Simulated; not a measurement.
MgSiH5OCl at 12 levels of theory: results, times and hardware

MgSiH5OCl has 9 atoms, and is taken here as neutral and with spin multiplicity 1. A run at the CCSD(T)/def2-TZVPP level (217 basis functions) needed 66 s, on 4 threads of an Intel Xeon at 2.7 GHz.

Neighbour distances include: Mg–Cl 2.20 Å, Mg–O 1.77 Å, Si–H 1.48 to 1.51 Å, Mg–H 2.09 Å. The geometry need not be a minimum. Single points, run with an electronic-structure code. Hardware for each run: 4 threads of an Intel Xeon at 2.7 GHz.

Method     Basis                       Energy (hartree)  Correlation energy (hartree)  HOMO–LUMO gap (eV)  Wall time  Notes
BLYP-D4    def2-TZVPP (217 functions)  −1028.15724       –                             –                   2.0 s
PBE-D4     def2-TZVPP (217 functions)  −1027.61249       –                             –                   2.2 s
B97M-V     def2-TZVPP (217 functions)  −1027.90414       –                             –                   8.0 s
r²SCAN-D4  def2-TZVPP (217 functions)  −1028.04517       –                             –                   4.3 s
HF         STO-3G (37 functions)       −1014.14181       –                             –                   0.20 s
B3LYP-D4   def2-TZVPP (217 functions)  −1028.24244       –                             –                   2.2 s
PBE0-D4    def2-TZVPP (217 functions)  −1027.70192       –                             7.00                3.4 s
ωB97M-V    def2-TZVPP (217 functions)  −1028.07354       –                             –                   6.5 s
B2PLYP     def2-TZVPP (217 functions)  −1027.79963       –                             –                   3.7 s      12 frozen orbitals
MP2        def2-QZVPP (410 functions)  −1026.89693       −0.87296                      –                   14 s       12 frozen orbitals
RPA@PBE    def2-TZVPP (217 functions)  −1027.23112       −1.29193                      –                   4.4 s      12 frozen orbitals
CCSD(T)    def2-TZVPP (217 functions)  −1026.84291       −0.85494                      –                   66 s       12 frozen orbitals

On like hardware and at like settings, B2PLYP/def2-TZVPP took about 1.7 times as long as PBE-D4/def2-TZVPP, RPA@PBE/def2-TZVPP about 2.0 times and CCSD(T)/def2-TZVPP about 30 times. No ratio to PBE-D4/def2-TZVPP is drawn for MP2/def2-QZVPP, since the runs differ in settings.

The CCSD(T)/def2-TZVPP run was launched with:
    dft run in.yaml --threads 4 --pin off --events-out ev --progress --plain --max-ram 9574MiB

Times are wall-clock times, each measured once on a host shared with other jobs, which makes it rough. The program was a development build of December 2026, and later builds may differ in speed. Unless noted, its times include a search for a lower state from other starts. The results hold for the settings shown, and need not be converged.
